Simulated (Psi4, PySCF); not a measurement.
# C2F2O: results and run times by method

C2F2O (SMILES O=C=C(F)F) has 5 atoms, and is taken here as neutral and with spin multiplicity 1. A run at the CCSD/def2-SVPD level (109 basis functions) needed 56 s in Psi4, on 1 thread of an Intel Xeon Platinum 8488C (Sapphire Rapids).

Neighbour distances: C–F 1.34 Å, C–O 1.16 Å, C–C 1.31 Å. Single points, run with Psi4 1.11. Settings: def2-SVPD (109 functions). Hardware for each run: 1 thread of an Intel Xeon Platinum 8488C (Sapphire Rapids).

| Method | Energy (hartree) | Correlation energy (hartree) | HOMO–LUMO gap (eV) | Dipole (D) | Wall time | Notes |
| --- | --- | --- | --- | --- | --- | --- |
| SVWN5 | −348.33008 | – | 1.68 | 0.13 | 16 s | also forces |
| M06-L | −350.73947 | – | 2.36 | 0.11 | 34 s |  |
| HF | −349.11723 | – | 12.20 | 0.10 | 3.9 s |  |
| B3LYP | −350.78624 | – | 3.89 | 0.18 | 24 s | also forces |
| PBE0 | −350.42954 | – | 4.35 | 0.16 | 17 s |  |
| MP2 | −349.94284 | −0.82560 | – | – | 8.1 s | 5 frozen orbitals |
| CCSD | −349.95306 | −0.83583 | – | – | 56 s | 5 frozen orbitals |

With matching settings and hardware, CCSD took about 6.9 times as long as MP2. MP2 gives 99 % of the correlation energy of CCSD.

Neighbour distances: C–F 1.34 Å, C–O 1.16 Å, C–C 1.31 Å. NMR calculations with field gradients and a triplet excitation, run with PySCF 2.14.0 (with in-house routines). Settings: density fitting. Each one ran with 1 thread of an Arm Neoverse V2.

| Method | Basis | Mean C shielding (ppm) | HOMO–LUMO gap (eV) |
| --- | --- | --- | --- |
| B97-D | cc-pVTZ (150 functions) | −69.0 | 1.92 |
| PBE0 | pcSseg-1 (85 functions) | −76.2 | 4.33 |

The CCSD/def2-SVPD run was launched with `python run.py`.

Times are wall-clock times, each measured once on a host shared with other jobs, which makes it rough. Results belong to these settings; their convergence is not shown here.
